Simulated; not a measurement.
# CH4NSi: results and run times by method

CH4NSi has 7 atoms, and is taken here with a charge of +1 and with spin multiplicity 1. A run at the CCSD(T)/def2-TZVPP level (160 basis functions) finished in 22 s, on 2 threads of an Arm Neoverse V1. Every run below took under a minute.

Neighbour distances: Si–N 1.91 Å, Si–C 1.68 Å, N–H 1.02 Å, C–H 1.08 Å. Single points, computed with an electronic-structure code. Settings: def2-TZVPP (160 functions). Hardware for each run: 2 threads of an Arm Neoverse V1.
- PBE-D4: 1.4 s; energy −384.14314 hartree
- r²SCAN-D4: 3.2 s; energy −384.31978 hartree
- B3LYP-D4: 1.9 s; energy −384.43519 hartree
- PBE0-D4: 1.9 s; energy −384.16696 hartree, HOMO–LUMO gap 2.92 eV
- ωB97M-V: 7.0 s; energy −384.34101 hartree
- CCSD(T) (7 frozen orbitals): 22 s; energy −383.77295 hartree, correlation energy −0.52531 hartree

On like hardware and at like settings, r²SCAN-D4 took about 2.2 times as long as PBE-D4, ωB97M-V about 4.8 times and CCSD(T) about 15 times. The T1 diagnostic reaches 0.059, so coupled cluster is less dependable here than usual.

The CCSD(T) run was launched with `dft run in.yaml --threads 2 --pin off --events-out ev --progress --plain --max-ram 4352MiB`.

Each time is the wall time of a single run on a shared host, where other jobs can slow it. The times of the program are those of a development build of December 2026. Unless noted, its times include a search for a lower state from other starts. The results hold for the settings shown, and need not be converged.
